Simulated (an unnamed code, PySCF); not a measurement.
C2H9BO2Si: results and run times by method

C2H9BO2Si (SMILES CCOBO[SiH3]) has 15 atoms, and is taken here as neutral and with spin multiplicity 1. A run at the CCSD(T)/def2-SVP level (133 basis functions) needed 21 s in the unnamed code, on 4 threads of an Arm Neoverse V1. Every run below took under a minute.

Neighbour distances include: Si–O 1.68 Å, C–O 1.41 Å, B–O 1.35 to 1.36 Å, C–C 1.51 Å. Single points, computed with the unnamed code. Each one ran with 4 threads of an Arm Neoverse V1.

Method   Basis                       Energy (hartree)  Correlation energy (hartree)  Wall time  Notes
MP2      def2-TZVPP (323 functions)  −545.61956        −1.04149                      7.5 s      10 frozen orbitals
CCSD(T)  def2-SVP (133 functions)    −545.09586        −0.92246                      21 s       10 frozen orbitals

No ratio is drawn from the two times, since the runs differ in settings.

Another geometry was used too. Neighbour distances include: Si–O 1.61 Å, C–O 1.42 Å, B–O 1.34 Å, C–C 1.52 Å. NMR calculation with field gradients, run with PySCF 2.14.0 (with in-house routines). Settings: pcSseg-1 (154 functions); density fitting; PBE0. Result: mean C shielding 146.2 ppm, mean H shielding 28.14 ppm, HOMO–LUMO gap 8.92 eV.

Another geometry was used too. Neighbour distances include: Si–O 1.61 Å, C–O 1.41 Å, B–O 1.34 Å, C–C 1.52 Å. Single point, computed with the unnamed code. Settings: def2-SVP (133 functions); no search from other starts. r²SCAN-D4 took 1.9 s on 4 threads of an Arm Neoverse V1. Result: energy −546.07721 hartree.

The CCSD(T)/def2-SVP run was launched with:
    dft run input.yaml --threads 4 --pin off --max-ram 7830MiB --events-out events.jsonl --progress --plain --runs-dir runs

Times are wall-clock times, each measured once on a shared host, where other jobs can slow it. The unnamed code was a development build of December 2026, and later builds may differ in speed. Unless noted, its times include a search for a lower state from other starts. The results hold for the settings shown, and need not be converged.
